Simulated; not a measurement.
# Timings for CHNSi2: HF and r²SCAN

CHNSi2 (SMILES [C-]#[N+][Si]#[SiH]) has 5 atoms, and is taken here as neutral and with spin multiplicity 1. A run at the r²SCAN-D4/def2-SVP level (69 basis functions) took 0.88 s, on 1 thread of an Intel Xeon 6975P-C (Granite Rapids). Every run below took under ten seconds.

Neighbour distances: Si–Si 2.27 Å, Si–N 1.76 Å, C–N 1.18 Å, Si–H 1.52 Å. Single points, computed with an electronic-structure code. Each one ran with 1 thread of an Intel Xeon 6975P-C (Granite Rapids).

| Method | Basis | Energy (hartree) | HOMO–LUMO gap (eV) | Wall time | Notes |
| --- | --- | --- | --- | --- | --- |
| r²SCAN-D4 | def2-SVP (69 functions) | −671.93526 | 0.94 | 0.88 s | no search from other starts |
| HF | STO-3G (29 functions) | −662.78943 | – | 0.10 s |  |

No cost ratio is given, since the runs differ in settings.

The r²SCAN-D4/def2-SVP run was launched with `dft run input.yaml --threads 1 --pin off --max-ram 2610MiB --events-out events.jsonl --progress --plain --runs-dir runs`.

Times are wall-clock times, each measured once on a shared host, where other jobs can slow it. The times of the program are those of a development build of December 2026. Unless noted, its times include a search for a lower state from other starts. Results belong to these settings; their convergence is not shown here.
